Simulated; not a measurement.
# CH4NS at 2 levels of theory: results, times and hardware

CH4NS (SMILES C[N]S) has 7 atoms, and is taken here as neutral and with spin multiplicity 2. A run at the r²SCAN-D4/def2-SVP level (66 basis functions) finished in 4.5 s, on 1 thread of an Intel Xeon at 2.5 GHz (Skylake/Cascade Lake). Every run below took under ten seconds.

Neighbour distances: N–S 1.59 Å, C–N 1.41 Å, S–H 1.37 Å, C–H 1.09 to 1.10 Å. Single points, computed with an electronic-structure code. Settings: unrestricted. Hardware for each run: 1 thread of an Intel Xeon at 2.5 GHz (Skylake/Cascade Lake).

| Method | Basis | Energy (hartree) | Wall time | Notes |
| --- | --- | --- | --- | --- |
| r²SCAN-D4 | def2-SVP (66 functions) | −493.10437 | 4.5 s | no search from other starts |
| HF | STO-3G (23 functions) | −486.57805 | 0.39 s |  |

No cost ratio is given, since the runs differ in settings.

The r²SCAN-D4/def2-SVP run was launched with `dft run input.yaml --threads 1 --pin off --max-ram 2610MiB --events-out events.jsonl --progress --plain --runs-dir runs`.

Each time is the wall time of a single run on a shared host, where other jobs can slow it. The program was a development build of December 2026, and later builds may differ in speed. Unless noted, its times include a search for a lower state from other starts. Results belong to these settings; their convergence is not shown here.
